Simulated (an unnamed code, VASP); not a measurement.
# The cost of calculations on CdZnO2

The system is a crystal of composition CdZnO2. A run at the HSE06 level (4 atoms, 6×6×4 k mesh) needed 1.9 h in VASP, with 1 MPI rank on an Intel Xeon (Emerald Rapids).

Cell: 4 atoms, space group P4/mmm, edges of 3.201, 3.201 and 4.515 Å, angles of 90°, 11.57 Å³ per atom. Single points with forces and stress, run with VASP 6.6.1. Settings: a 6×6×4 k mesh; no spin polarisation. Each one ran with 1 MPI rank on an Intel Xeon (Emerald Rapids).

| Method | Basis | Gap (eV) | Pressure (GPa) | Wall time | Notes |
| --- | --- | --- | --- | --- | --- |
| PBE | PAW (Cd, O, Zn), 600 eV | none | 7.4 | 44 s |  |
| r²SCAN | PAW (Cd, O, Zn), 660 eV | none | 1.5 | 2.5 min |  |
| HSE06 | PAW (Cd, O, Zn), 520 eV | 0.89 | 1.8 | 1.9 h | also fields on a grid |

No ratio to PBE is drawn for r²SCAN or HSE06, since the runs differ in settings. The times of r²SCAN and HSE06 include a first step with PBE, which took 40 s and 13 s.

The cell is the same as above. Single points with forces and stress, run with the unnamed code. Settings: no spin polarisation.

| Method | Basis | k mesh | Gap (eV) | Pressure (GPa) | Hardware | Notes |
| --- | --- | --- | --- | --- | --- | --- |
| PBE | PAW, 420 eV | 8×8×6 | none | 6.2 | 2 threads, Arm Neoverse V2 | also bands on a path |
| r²SCAN | PAW, 500 eV | 6×6×6 | 0.02 | 0.0 | 2 threads, Arm Neoverse V2 |  |
| HSE06 | PAW, 420 eV | 4×4×4 | 0.92 | 0.1 | 4 threads, Arm Neoverse V2 |  |

No ratio to PBE is drawn for r²SCAN or HSE06, since the runs differ in hardware or settings.

Starting cell: 4 atoms, space group P4/mmm, edges of 3.196, 3.196 and 4.500 Å, angles of 90°, 11.50 Å³ per atom. Relaxation of cell and atoms, run with VASP 6.6.1. Settings: plane waves to 660 eV with PAW (Cd, O, Zn); an 8×8×6 k mesh; no spin polarisation. r²SCAN+rVV10 took 14 min with 1 MPI rank on an Intel Xeon. Result: relaxed volume 11.56 Å³/atom, no gap.

The time of r²SCAN+rVV10 includes a first relaxation with PBE, which took 2.7 min.

Each step of the HSE06 (VASP) run was launched with `mpirun -np 1 vasp_std > vasp.out`.

Each time is the wall time of a single run on a shared host, where other jobs can slow it. The unnamed code was a development build of December 2026. Gaps are read on the k mesh, which can miss the band edges. The results hold for the settings shown, and need not be converged.
